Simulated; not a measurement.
C2H5BrFGa: results and run times by method

C2H5BrFGa (SMILES [CH3][GaH-]1[Br+][CH]1F) has 10 atoms, and is taken here as neutral and with spin multiplicity 1. A run at the CCSD(T)/def2-SVP level (131 basis functions) took 31 s, on 2 threads of an Intel Xeon Platinum 8259CL (Cascade Lake). Every run below took under a minute.

Neighbour distances include: Ga–Br 2.76 Å, C–Br 2.08 Å, Ga–C 1.96 to 2.00 Å, C–F 1.34 Å. Single points, computed with an electronic-structure code. Each one ran with 2 threads of an Intel Xeon Platinum 8259CL (Cascade Lake).

Method   Basis                       Energy (hartree)  Correlation energy (hartree)  Wall time  Notes
MP2      def2-TZVPP (259 functions)  −4674.90441       −1.10528                      11 s       21 frozen orbitals
CCSD(T)  def2-SVP (131 functions)    −4673.98494       −0.96602                      31 s       21 frozen orbitals

No cost ratio is given, since the runs differ in settings.

Another geometry was used too. Neighbour distances include: Ga–Br 2.59 Å, C–Br 2.07 Å, Ga–C 2.02 to 2.05 Å, C–F 1.36 Å. Single point, computed with an electronic-structure code. Settings: def2-SVP (131 functions); no search from other starts. r²SCAN-D4 took 2.8 s on 2 threads of an Intel Xeon Platinum 8259CL (Cascade Lake). Result: energy −4677.24681 hartree, HOMO–LUMO gap 4.96 eV.

The CCSD(T)/def2-SVP run was launched with:
    dft run input.yaml --threads 2 --pin off --max-ram 5220MiB --events-out events.jsonl --progress --plain --runs-dir runs

Times are wall-clock times, each measured once on a host shared with other jobs, which makes it rough. The program was a development build of December 2026, and later builds may differ in speed. Unless noted, its times include a search for a lower state from other starts. The results hold for the settings shown, and need not be converged.
